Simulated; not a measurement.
# What PBE and CCSD(T) cost for Al2H2F

Al2H2F has 5 atoms, and is taken here as neutral and with spin multiplicity 2. A run at the CCSD(T)/def2-TZVPP level (143 basis functions) finished in 35 s, on 2 threads of an Arm Neoverse V2.

Neighbour distances: Al–Al 2.68 Å, Al–H 1.61 Å, F–H 0.94 Å. No bond of normal length joins HF and Al2H, which come within 2.35 Å. Single points, computed with an electronic-structure code. Settings: def2-TZVPP (143 functions); unrestricted. Each run used 2 threads of an Arm Neoverse V2.
- PBE-D4: 3.7 s; energy −585.52116 hartree
- r²SCAN-D4: 15 s; energy −585.77926 hartree
- B3LYP-D4: 4.6 s; energy −585.93495 hartree
- PBE0-D4: 7.5 s; energy −585.55951 hartree
- ωB97M-V: 24 s; energy −585.81372 hartree
- CCSD(T) (11 frozen orbitals): 35 s; energy −584.85284 hartree, correlation energy −0.43655 hartree

No ratio to PBE-D4 is drawn for the higher levels, because of different settings or searches for a lower state. ⟨S²⟩ of the unrestricted determinant reaches 1.08, against 0.75 for a pure spin state. The T1 diagnostic reaches 0.062, so coupled cluster is less dependable here than usual.

The CCSD(T) run was launched with `dft run in.yaml --threads 2 --pin off --events-out ev --progress --plain --max-ram 4352MiB`.

Each time is the wall time of a single run on a host shared with other jobs, which makes it rough. The program was a development build of December 2026, and later builds may differ in speed. Unless noted, its times include a search for a lower state from other starts. The results hold for the settings shown, and need not be converged.
